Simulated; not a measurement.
# What PBE and CCSD(T) cost for SiPN

SiPN has 3 atoms, and is taken here with a charge of +1 and with spin multiplicity 2. A run at the CCSD(T)/def2-QZVPP level (197 basis functions) needed 47 s, on 4 threads of an Arm Neoverse V1.

Neighbour distances: P–N 1.57 Å, Si–N 1.63 Å. Single points, run with an electronic-structure code.

| Method | Basis | Energy (hartree) | Correlation energy (hartree) | Wall time | Hardware | Notes |
| --- | --- | --- | --- | --- | --- | --- |
| BLYP | cc-pVDZ (50 functions) | −685.27610 | – | 1.0 s | 1 thread, Intel Xeon 6975P-C (Granite Rapids) | unrestricted |
| PBE | cc-pVDZ (50 functions) | −684.90354 | – | 1.0 s | 1 thread, Intel Xeon 6975P-C (Granite Rapids) | unrestricted |
| r²SCAN | cc-pVDZ (50 functions) | −685.17763 | – | 2.4 s | 1 thread, Intel Xeon 6975P-C (Granite Rapids) | unrestricted |
| HF | cc-pVDZ (50 functions) | −683.83427 | – | 0.81 s | 1 thread, Intel Xeon 6975P-C (Granite Rapids) | unrestricted |
| B3LYP | cc-pVDZ (50 functions) | −685.30359 | – | 1.3 s | 1 thread, Intel Xeon 6975P-C (Granite Rapids) | unrestricted |
| PBE0 | cc-pVDZ (50 functions) | −684.94844 | – | 0.99 s | 1 thread, Intel Xeon 6975P-C (Granite Rapids) | unrestricted |
| ωB97M-V | cc-pVDZ (50 functions) | −685.22879 | – | 3.4 s | 1 thread, Intel Xeon 6975P-C (Granite Rapids) | unrestricted |
| B2PLYP | cc-pVDZ (50 functions) | −684.97115 | – | 1.8 s | 1 thread, Intel Xeon 6975P-C (Granite Rapids) | 11 frozen orbitals; unrestricted |
| MP2 | cc-pVDZ (50 functions) | −684.14042 | −0.31163 | 0.57 s | 1 thread, Intel Xeon 6975P-C (Granite Rapids) | 11 frozen orbitals; restricted open-shell; no search from other starts; also forces |
| RPA@PBE | cc-pVDZ (50 functions) | −684.32373 | −0.52298 | 1.4 s | 1 thread, Intel Xeon 6975P-C (Granite Rapids) | 11 frozen orbitals; unrestricted |
| MRCISD+Q(11,8) | STO-3G (23 functions) | −676.24681 | – | 2.6 s | 1 thread, Intel Xeon 6975P-C (Granite Rapids) | frozen core; restricted open-shell |
| CCSD(T) | cc-pVDZ (50 functions) | −684.18410 | −0.34983 | 4.1 s | 1 thread, Intel Xeon 6975P-C (Granite Rapids) | 11 frozen orbitals; unrestricted |
| CCSD(T) | def2-TZVPP (115 functions) | −684.30068 | −0.42087 | 15 s | 1 × NVIDIA H100 + 2 threads, AMD EPYC 7R13 (Zen 3) | 11 frozen orbitals; unrestricted |
| CCSD(T) | def2-QZVPP (197 functions) | −684.34576 | −0.44535 | 47 s | 4 threads, Arm Neoverse V1 | 11 frozen orbitals; unrestricted |
| CCSDT(Q) | cc-pVDZ (50 functions) | −684.18721 | −0.35294 | 23 s | 1 thread, Intel Xeon 6975P-C (Granite Rapids) | 11 frozen orbitals; unrestricted |

No ratio to PBE/cc-pVDZ is drawn for the higher levels, because of different hardware or settings or searches for a lower state. CCSDT(Q)/cc-pVDZ lies 3.11 millihartree below CCSD(T)/cc-pVDZ.

The CCSD(T)/def2-QZVPP run was launched with `dft run in.yaml --threads 4 --pin off --events-out ev --progress --plain --max-ram 9574MiB`.

Each time is the wall time of a single run on a host shared with other jobs, which makes it rough. Other jobs may have used the GPU too. The times of the program are those of a development build of December 2026. Unless noted, its times include a search for a lower state from other starts. Results belong to these settings; their convergence is not shown here.
